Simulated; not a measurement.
# GeAsH7 at 12 levels of theory: results, times and hardware

GeAsH7 has 9 atoms, and is taken here as neutral and with spin multiplicity 1. A run at the CCSD(T)/def2-TZVPP level (194 basis functions) finished in 52 s, on 4 threads of an Arm Neoverse V2.

Neighbour distances: Ge–As 2.84 Å, As–H 1.52 to 1.79 Å, Ge–H 1.54 to 1.86 Å. The geometry comes from a search for a transition state. Single points, run with an electronic-structure code. Each run used 4 threads of an Arm Neoverse V2.

| Method | Basis | Energy (hartree) | Correlation energy (hartree) | HOMO–LUMO gap (eV) | Wall time | Notes |
| --- | --- | --- | --- | --- | --- | --- |
| BLYP-D4 | def2-TZVPP (194 functions) | −4317.06395 | – | – | 1.1 s |  |
| PBE-D4 | def2-TZVPP (194 functions) | −4316.30608 | – | – | 1.1 s |  |
| B97M-V | def2-TZVPP (194 functions) | −4316.16556 | – | – | 4.9 s |  |
| r²SCAN-D4 | def2-TZVPP (194 functions) | −4316.94243 | – | – | 2.5 s |  |
| HF | STO-3G (43 functions) | −4264.89397 | – | – | 0.15 s |  |
| B3LYP-D4 | def2-TZVPP (194 functions) | −4317.07161 | – | – | 1.6 s |  |
| PBE0-D4 | def2-TZVPP (194 functions) | −4316.42355 | – | 5.02 | 1.6 s |  |
| ωB97M-V | def2-TZVPP (194 functions) | −4316.67763 | – | – | 5.5 s |  |
| PBE-QIDH | def2-TZVPP (194 functions) | −4315.76211 | – | – | 3.2 s | 18 frozen orbitals |
| MP2 | def2-QZVPP (388 functions) | −4314.71955 | −1.15320 | – | 13 s | 18 frozen orbitals |
| RPA@PBE | def2-TZVPP (194 functions) | −4314.42137 | −0.99953 | – | 2.4 s | 18 frozen orbitals |
| CCSD(T) | def2-TZVPP (194 functions) | −4314.13646 | −0.65824 | – | 52 s | 18 frozen orbitals |

With matching settings and hardware, PBE-QIDH/def2-TZVPP took about 2.7 times as long as PBE-D4/def2-TZVPP, RPA@PBE/def2-TZVPP about 2.0 times and CCSD(T)/def2-TZVPP about 45 times. No ratio to PBE-D4/def2-TZVPP is drawn for MP2/def2-QZVPP, since the runs differ in settings.

The CCSD(T)/def2-TZVPP run was launched with `dft run in.yaml --threads 4 --pin off --events-out ev --progress --plain --max-ram 9574MiB`.

Each time is the wall time of a single run on a shared host, where other jobs can slow it. The program was a development build of December 2026, and later builds may differ in speed. Unless noted, its times include a search for a lower state from other starts. The results hold for the settings shown, and need not be converged.
